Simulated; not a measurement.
# How long does CCSD(T) take for ZnBH2F?

ZnBH2F has 5 atoms, and is taken here as neutral and with spin multiplicity 1. A run at the CCSD(T)/def2-TZVPP level (154 basis functions) took 13 s, on 2 threads of an Intel Xeon 6975P-C (Granite Rapids). Every run below took under a minute.

Neighbour distances: Zn–B 2.21 Å, F–H 0.92 Å, B–H 1.23 Å. No bond of normal length joins ZnBH and HF, which come within 2.77 Å. Single points, computed with an electronic-structure code. Settings: def2-TZVPP (154 functions). Each run used 2 threads of an Intel Xeon 6975P-C (Granite Rapids).
- PBE-D4: 0.80 s; energy −1904.79848 hartree
- r²SCAN-D4: 1.4 s; energy −1905.11840 hartree
- B3LYP-D4: 1.1 s; energy −1905.26847 hartree
- PBE0-D4: 1.1 s; energy −1904.81482 hartree, HOMO–LUMO gap 2.98 eV
- ωB97M-V: 3.2 s; energy −1905.05447 hartree
- CCSD(T) (11 frozen orbitals): 13 s; energy −1903.86176 hartree, correlation energy −0.86840 hartree

On like hardware and at like settings, ωB97M-V took about 2.2 times as long as r²SCAN-D4, and CCSD(T) about 8.6 times.

The CCSD(T) run was launched with `dft run in.yaml --threads 2 --pin off --events-out ev --progress --plain --max-ram 4352MiB`.

Times are wall-clock times, each measured once on a host shared with other jobs, which makes it rough. The program was a development build of December 2026, and later builds may differ in speed. Unless noted, its times include a search for a lower state from other starts. The results hold for the settings shown, and need not be converged.
